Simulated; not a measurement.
# Timings for CH5BTe: PBE, CCSD(T) and more

CH5BTe has 8 atoms, and is taken here as neutral and with spin multiplicity 1. A run at the CCSD(T)/def2-TZVPP level (182 basis functions) finished in 78 s, on 2 threads of an Arm Neoverse V1.

Neighbour distances include: C–Te 2.01 Å, B–C 1.47 Å, Te–H 1.69 Å, C–H 1.08 Å. Single points, run with an electronic-structure code. Settings: def2-TZVPP (182 functions); core potential. Each run used 2 threads of an Arm Neoverse V1.

| Method | Energy (hartree) | Correlation energy (hartree) | HOMO–LUMO gap (eV) | Wall time | Notes |
| --- | --- | --- | --- | --- | --- |
| PBE-D4 | −333.81076 | – | – | 2.0 s |  |
| r²SCAN-D4 | −333.97581 | – | – | 4.3 s |  |
| B3LYP-D4 | −334.02514 | – | – | 2.7 s |  |
| PBE0-D4 | −333.83947 | – | 5.29 | 2.7 s |  |
| ωB97M-V | −333.83489 | – | – | 9.5 s |  |
| CCSD(T) | −333.17307 | −0.79386 | – | 78 s | 6 frozen orbitals |

At the same numerical settings on the same kind of machine, r²SCAN-D4 took about 2.2 times as long as PBE-D4, ωB97M-V about 4.9 times and CCSD(T) about 40 times.

The CCSD(T) run was launched with `dft run in.yaml --threads 2 --pin off --events-out ev --progress --plain --max-ram 4352MiB`.

Each time is the wall time of a single run on a shared host, where other jobs can slow it. The times of the program are those of a development build of December 2026. Unless noted, its times include a search for a lower state from other starts. Results belong to these settings; their convergence is not shown here.
